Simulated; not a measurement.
C3H8BGaO: results and run times by method

C3H8BGaO has 14 atoms, and is taken here as neutral and with spin multiplicity 1. A run at the CCSD(T)/def2-SVP level (142 basis functions) finished in 23 s, on 2 threads of an Intel Xeon 6975P-C (Granite Rapids).

Neighbour distances include: Ga–O 1.80 Å, Ga–C 1.98 Å, C–O 1.35 Å, C–C 1.34 Å. Single points, run with an electronic-structure code. Each run used 2 threads of an Intel Xeon 6975P-C (Granite Rapids).

Method   Basis                       Energy (hartree)  Correlation energy (hartree)  Wall time  Notes
MP2      def2-TZVPP (315 functions)  −2142.19342       −1.06598                      12 s       14 frozen orbitals
CCSD(T)  def2-SVP (142 functions)    −2141.59889       −0.97001                      23 s       14 frozen orbitals

No ratio is drawn from the two times, since the runs differ in settings.

Another geometry was used too. Neighbour distances include: Ga–O 1.74 Å, Ga–C 2.07 Å, C–O 1.35 Å, C–C 1.32 Å. Single point, run with an electronic-structure code. Settings: def2-SVP (142 functions); no search from other starts. r²SCAN-D4 took 1.9 s on 2 threads of an Intel Xeon 6975P-C (Granite Rapids). Result: energy −2143.47969 hartree, HOMO–LUMO gap 3.17 eV.

The CCSD(T)/def2-SVP run was launched with:
    dft run input.yaml --threads 2 --pin off --max-ram 5220MiB --events-out events.jsonl --progress --plain --runs-dir runs

Times are wall-clock times, each measured once on a host shared with other jobs, which makes it rough. The program was a development build of December 2026, and later builds may differ in speed. Unless noted, its times include a search for a lower state from other starts. The results hold for the settings shown, and need not be converged.
